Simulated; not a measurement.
# C2H7FSi3 at 3 levels of theory: results, times and hardware

C2H7FSi3 (SMILES C#C[SiH]([SiH3])[SiH2]F) has 13 atoms, and is taken here as neutral and with spin multiplicity 1. A run at the CCSD(T)/def2-SVP level (131 basis functions) needed 19 s, on 2 threads of an Intel Xeon Platinum 8259CL (Cascade Lake).

Neighbour distances include: Si–Si 2.36 Å, Si–F 1.64 Å, Si–C 1.84 Å, C–C 1.22 Å. Single points, computed with an electronic-structure code. Each run used 2 threads of an Intel Xeon Platinum 8259CL (Cascade Lake).

| Method | Basis | Energy (hartree) | Correlation energy (hartree) | Wall time | Notes |
| --- | --- | --- | --- | --- | --- |
| MP2 | def2-TZVPP (317 functions) | −1047.07596 | −0.91660 | 16 s | 18 frozen orbitals |
| CCSD(T) | def2-SVP (131 functions) | −1046.44837 | −0.81915 | 19 s | 18 frozen orbitals |

No cost ratio is given, since the runs differ in settings.

Another geometry was used too. Neighbour distances include: Si–Si 2.31 to 2.33 Å, Si–F 1.62 Å, Si–C 1.86 Å, C–C 1.20 Å. Single point, computed with an electronic-structure code. Settings: def2-SVP (131 functions); no search from other starts. r²SCAN-D4 took 2.6 s on 2 threads of an Intel Xeon Platinum 8259CL (Cascade Lake). Result: energy −1048.13628 hartree, HOMO–LUMO gap 5.35 eV.

The CCSD(T)/def2-SVP run was launched with `dft run input.yaml --threads 2 --pin off --max-ram 5220MiB --events-out events.jsonl --progress --plain --runs-dir runs`.

Each time is the wall time of a single run on a shared host, where other jobs can slow it. The times of the program are those of a development build of December 2026. Unless noted, its times include a search for a lower state from other starts. Results belong to these settings; their convergence is not shown here.
